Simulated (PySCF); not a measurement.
# How long does PBE0 take for C3H5Cl3OSi?

C3H5Cl3OSi (SMILES [SiH3]OC(=CCl)C(Cl)Cl) has 13 atoms, and is taken here as neutral and with spin multiplicity 1. An NMR calculation at the PBE0/pcSseg-1 level (189 basis functions) needed 58 s in PySCF, on 1 thread of an Arm Neoverse N1. Every run below took under a minute.

Neighbour distances include: C–Cl 1.71 to 1.79 Å, Si–O 1.65 Å, C–O 1.33 Å, C–C 1.33 to 1.51 Å. NMR calculation with field gradients, computed with PySCF 2.14.0 (with in-house routines). Settings: pcSseg-1 (189 functions); density fitting. PBE0 took 58 s on 1 thread of an Arm Neoverse N1. Result: mean C shielding 67.0 ppm, mean H shielding 26.01 ppm, HOMO–LUMO gap 6.09 eV.

Another geometry was used too. Neighbour distances include: C–Cl 1.71 to 1.78 Å, Si–O 1.65 Å, C–O 1.33 Å, C–C 1.33 to 1.51 Å. NMR calculation with field gradients, computed with PySCF 2.14.0 (with in-house routines). Settings: pcSseg-1 (189 functions); density fitting; continuum solvent, dimethylsulfoxide. KT2 took 17 s on 1 thread of an Intel Xeon 6975P-C (Granite Rapids). Result: mean C shielding 69.3 ppm, mean H shielding 25.68 ppm, HOMO–LUMO gap 3.95 eV.

Times are wall-clock times, each measured once on a shared host, where other jobs can slow it. The results hold for the settings shown, and need not be converged.
